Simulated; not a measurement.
# Sc3Hg at 3 levels of theory: results, times and hardware

The system is a crystal of composition Sc3Hg. A run at the PBE0+SOC level (4 atoms, 2×2×2 k mesh) needed 2.0 min, on 2 threads of an Arm Neoverse V1. Every run below took under five minutes.

Starting cell: 4 atoms, space group Pm-3m, edges of 4.465 Å, angles of 90°, 22.25 Å³ per atom. Relaxations of cell and atoms, run with an electronic-structure code. Settings: a 10×10×10 k mesh; no spin polarisation.
- PBE (plane waves to 420 eV with PAW): 35 s on 1 thread of an Arm Neoverse V2; relaxed volume 22.45 Å³/atom, no gap
- r²SCAN (plane waves to 500 eV with PAW): 43 s on 1 thread of a virtual AMD Turin (Zen 5); relaxed volume 22.17 Å³/atom, no gap

No cost ratio is given, since the runs differ in hardware and settings.

Another cell: 4 atoms, space group Pm-3m, edges of 4.508 Å, angles of 90°, 22.90 Å³ per atom. Single point with forces, stress, DOS, Bader charges, populations and fields on a grid, computed with an electronic-structure code. Settings: plane waves to 420 eV with fully relativistic PAW; a 2×2×2 k mesh; noncollinear spin. PBE0+SOC took 2.0 min on 2 threads of an Arm Neoverse V1. Result: no gap, pressure −2.1 GPa.

The PBE0+SOC run was launched with `dft run input.yaml --threads 2 --pin off --max-ram 5120MiB --backend cpu --events-out ev --progress --plain --runs-dir out`.

Each time is the wall time of a single run on a shared host, where other jobs can slow it. The program was a development build of December 2026, and later builds may differ in speed. With spin, its times can include a search for a lower state. The 2×2×2 mesh is coarse, and a denser one would cost more. The results hold for the settings shown, and need not be converged.
